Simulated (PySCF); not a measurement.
# The cost of calculations on C8H18O3

C8H18O3 (SMILES COCC(C)OCC(C)OC) has 29 atoms, and is taken here as neutral and with spin multiplicity 1. An NMR calculation at the PBE0/pcSseg-1 level (277 basis functions) took 2.2 min in PySCF, on 1 thread of an Arm Neoverse N1.

Neighbour distances: C–O 1.40 to 1.41 Å, C–C 1.52 to 1.54 Å, C–H 1.09 to 1.10 Å. NMR calculations, computed with PySCF 2.14.0 (with in-house routines). Settings: density fitting. Each run used 1 thread of an Arm Neoverse N1.

| Method | Basis | Mean C shielding (ppm) | Mean H shielding (ppm) | HOMO–LUMO gap (eV) | Wall time |
| --- | --- | --- | --- | --- | --- |
| OPBE | 6-31G* (190 functions) | 138.9 | 29.60 | 7.01 | 94 s |
| PBE0 | pcSseg-1 (277 functions) | 125.9 | 28.97 | 8.54 | 2.2 min |

No ratio is drawn from the two times, since the runs differ in settings.

Each time is the wall time of a single run on a shared host, where other jobs can slow it. The results hold for the settings shown, and need not be converged.
